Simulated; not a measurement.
# How long does r²SCAN take for HfNb3O3?

The system is a crystal of composition HfNb3O3. A run at the r²SCAN level (7 atoms, 8×8×8 k mesh) finished in 18 s, on 1 thread of an Intel Xeon at 2.7 GHz. Every run below took under a minute.

Cell: 7 atoms, space group Pm-3m, edges of 4.432 Å, angles of 90°, 12.43 Å³ per atom. Single points with forces and stress, run with an electronic-structure code. Settings: no spin polarisation. Each one ran with 1 thread of an Intel Xeon at 2.7 GHz.
- PBE (plane waves to 420 eV with PAW; 6×6×6 mesh): 5.3 s; no gap, pressure 0.2 GPa
- r²SCAN (plane waves to 500 eV with PAW; 8×8×8 mesh): 18 s; no gap, pressure −3.3 GPa

No ratio is drawn from the two times, since the runs differ in settings.

The r²SCAN run was launched with `dft run input.yaml --threads 1 --pin off --max-ram 2560MiB --backend cpu --events-out ev --progress --plain --runs-dir out`.

Times are wall-clock times, each measured once on a host shared with other jobs, which makes it rough. The program was a development build of December 2026, and later builds may differ in speed. Results belong to these settings; their convergence is not shown here.
